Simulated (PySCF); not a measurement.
# How long does PBE0 take for C5H10OSi?

C5H10OSi (SMILES C=C(C[SiH3])C(C)=O) has 17 atoms, and is taken here as neutral and with spin multiplicity 1. An NMR calculation at the PBE0/pcSseg-1 level (176 basis functions) took 21 s in PySCF, on 1 thread of an Arm Neoverse V2. Every run below took under five minutes.

Neighbour distances include: Si–C 1.92 Å, C–O 1.21 Å, C–C 1.33 to 1.51 Å, Si–H 1.46 to 1.47 Å. NMR calculations, run with PySCF 2.14.0 (with in-house routines). Settings: density fitting.
- OLYP (6-311G**, 194 functions; continuum solvent, chloroform): 23 s on 1 thread of an Arm Neoverse V1; mean C shielding 84.5 ppm, mean H shielding 28.50 ppm, HOMO–LUMO gap 3.30 eV
- HSE06 (ANO-RCC-VDZP, 152 functions): 2.1 min on 1 thread of an Arm Neoverse V1; mean C shielding 84.6 ppm, mean H shielding 28.24 ppm, HOMO–LUMO gap 4.97 eV
- PBE0 (pcSseg-1, 176 functions; also field gradients): 21 s on 1 thread of an Arm Neoverse V2; mean C shielding 79.3 ppm, mean H shielding 28.21 ppm, HOMO–LUMO gap 5.76 eV

No ratio to OLYP/6-311G** is drawn for HSE06/ANO-RCC-VDZP or PBE0/pcSseg-1, since the runs differ in hardware or settings.

Times are wall-clock times, each measured once on a shared host, where other jobs can slow it. Results belong to these settings; their convergence is not shown here.
